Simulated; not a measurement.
# What PBEsol and r²SCAN cost for Ga64As63Te

The system is a supercell of composition Ga64As63Te. A run at the r²SCAN level (128 atoms, 1×1×1 shifted k mesh) needed 32 s, on one NVIDIA GB200 GPU and 8 threads of an Arm Neoverse V2. Every run below took under a minute.

Cell: 128 atoms, edges of 16.009 Å, angles of 60°, 22.67 Å³ per atom. Single point with forces, populations and analysis of states, computed with an electronic-structure code. Settings: plane waves to 500 eV with PAW; a 1×1×1 shifted k mesh; spin-polarised; symmetry off. r²SCAN took 32 s on one NVIDIA GB200 GPU and 8 threads of an Arm Neoverse V2. Result: gap 0.03 eV, largest force 0.042 eV/Å, net moment 0.56 μB.

Starting cell: 128 atoms, edges of 16.009 Å, angles of 60°, 22.67 Å³ per atom. Its atoms' positions may differ from those above. Relaxation of the atoms, run with an electronic-structure code. Further output: populations. Settings: plane waves to 420 eV with PAW; a 1×1×1 shifted k mesh; spin-polarised; symmetry off. PBEsol took 22 s on one NVIDIA GB200 GPU and 8 threads of an Arm Neoverse V2. Result: no gap.

The r²SCAN run was launched with `dft run in.yaml --threads 8 --pin off --max-ram 118750MiB --runs-dir r --events-out ev --progress --plain --backend cuda --devices 0, --max-vram 170GiB`.

Times are wall-clock times, each measured once on a host shared with other jobs, which makes it rough. Other jobs may have used the GPU too. The program was a development build of December 2026, and later builds may differ in speed. With spin, its times can include a search for a lower state. Gaps lie between the cell's highest filled and lowest empty level on the k mesh. The 1×1×1 mesh is coarse, and a denser one would cost more. Some runs may not have reached the lowest state. The results hold for the settings shown, and need not be converged.
